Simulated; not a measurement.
# How long does r²SCAN take for Nb32N?

The system is a supercell of composition Nb32N. A run at the r²SCAN level (33 atoms, 2×2×2 k mesh) took 9.4 s, on 8 threads of an AMD EPYC 9R45 (Zen 5). Every run below took under ten seconds.

Cell: 33 atoms, edges of 9.358 Å, angles of 60°, 17.56 Å³ per atom. Single points with forces, computed with an electronic-structure code. Settings: a 2×2×2 k mesh; no spin polarisation. Each one ran with 8 threads of an AMD EPYC 9R45 (Zen 5).

| Method | Basis | Gap (eV) | Largest force (eV/Å) | Wall time |
| --- | --- | --- | --- | --- |
| LDA | PAW (an earlier set), 420 eV | none | 0.162 | 4.9 s |
| PBEsol | PAW (an earlier set), 420 eV | none | 0.107 | 4.8 s |
| r²SCAN | PAW (an earlier set), 500 eV | none | 0.046 | 9.4 s |

No ratio to LDA is drawn for r²SCAN, since the runs differ in settings.

The r²SCAN run was launched with `dft run input.yaml --threads 8 --pin off --max-ram 18841MiB --backend cpu --events-out ev --progress --plain --runs-dir out`.

Times are wall-clock times, each measured once on a shared host, where other jobs can slow it. The program was a development build of December 2026, and later builds may differ in speed. The results hold for the settings shown, and need not be converged.
